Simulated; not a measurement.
# C2H2SSi: results and run times by method

C2H2SSi (SMILES C#C[SiH][S-]) has 6 atoms, and is taken here with a charge of −1 and with spin multiplicity 2. A run at the CCSD(T)/def2-SVPD level (107 basis functions) finished in 41 s, on 2 threads of an Intel Xeon at 2.5 GHz (Skylake/Cascade Lake). Every run below took under a minute.

Neighbour distances include: Si–S 2.09 Å, Si–C 1.87 Å, C–C 1.24 Å, Si–H 1.52 Å. Single points, computed with an electronic-structure code. Settings: unrestricted. Each run used 2 threads of an Intel Xeon at 2.5 GHz (Skylake/Cascade Lake).
- PBE0 (def2-TZVPD, 181 functions; also forces): 17 s; energy −764.78480 hartree
- MP2 (def2-TZVPPD, 207 functions; 12 frozen orbitals): 38 s; energy −763.98030 hartree, correlation energy −0.58078 hartree
- CCSD(T) (def2-SVPD, 107 functions; 12 frozen orbitals): 41 s; energy −763.63204 hartree, correlation energy −0.54974 hartree

No ratio to PBE0/def2-TZVPD is drawn for MP2/def2-TZVPPD or CCSD(T)/def2-SVPD, since the runs differ in settings.

Another geometry was used too. Neighbour distances include: Si–S 2.04 Å, Si–C 1.83 Å, C–C 1.21 Å, Si–H 1.47 Å. Single point, computed with an electronic-structure code. Settings: def2-SVPD (107 functions); unrestricted; no search from other starts. r²SCAN-D4 took 5.4 s on 2 threads of an Intel Xeon at 2.5 GHz (Skylake/Cascade Lake). Result: energy −764.73075 hartree.

The highest filled level lies above zero in at least one run, where the extra charge is then held only by the finite basis.

The CCSD(T)/def2-SVPD run was launched with `dft run input.yaml --threads 2 --pin off --max-ram 4350MiB --events-out events.jsonl --progress --plain --runs-dir runs`.

Times are wall-clock times, each measured once on a host shared with other jobs, which makes it rough. The program was a development build of December 2026, and later builds may differ in speed. Unless noted, its times include a search for a lower state from other starts. The results hold for the settings shown, and need not be converged.
